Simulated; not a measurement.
# The cost of calculations on NaScCl4

The system is a crystal of composition NaScCl4. A relaxation of cell and atoms at the r²SCAN+rVV10 level (6 atoms, 6×6×4 k mesh) finished in 2.4 min, on 2 threads of an AMD EPYC 7R13 (Zen 3).

Starting cell: 6 atoms, space group C2/m, edges of 7.315, 7.315 and 6.970 Å, angles of 118.7°, 118.7° and 29.7°, 26.77 Å³ per atom. Relaxation of cell and atoms, run with an electronic-structure code. Settings: plane waves to 500 eV with PAW; a 6×6×4 k mesh; no spin polarisation. r²SCAN+rVV10 took 2.4 min on 2 threads of an AMD EPYC 7R13 (Zen 3). Result: relaxed volume 24.76 Å³/atom, gap 3.50 eV.

Starting cell: 6 atoms, space group C2/m, edges of 7.148, 7.148 and 6.625 Å, angles of 117.5°, 117.5° and 30.7°, 25.33 Å³ per atom. Relaxation of cell and atoms, run with an electronic-structure code. Further output: fields on a grid. Settings: plane waves to 420 eV with PAW; a 6×6×4 k mesh; no spin polarisation. PBEsol took 32 s on 2 threads of an AMD EPYC 7R13 (Zen 3). Result: relaxed volume 26.77 Å³/atom, gap 3.16 eV.

The r²SCAN+rVV10 run was launched with `dft run input.yaml --threads 2 --pin off --max-ram 20275MiB --backend cpu --events-out ev --progress --plain --runs-dir out`.

Times are wall-clock times, each measured once on a shared host, where other jobs can slow it. The program was a development build of December 2026, and later builds may differ in speed. Gaps are read on the k mesh, which can miss the band edges. Results belong to these settings; their convergence is not shown here.
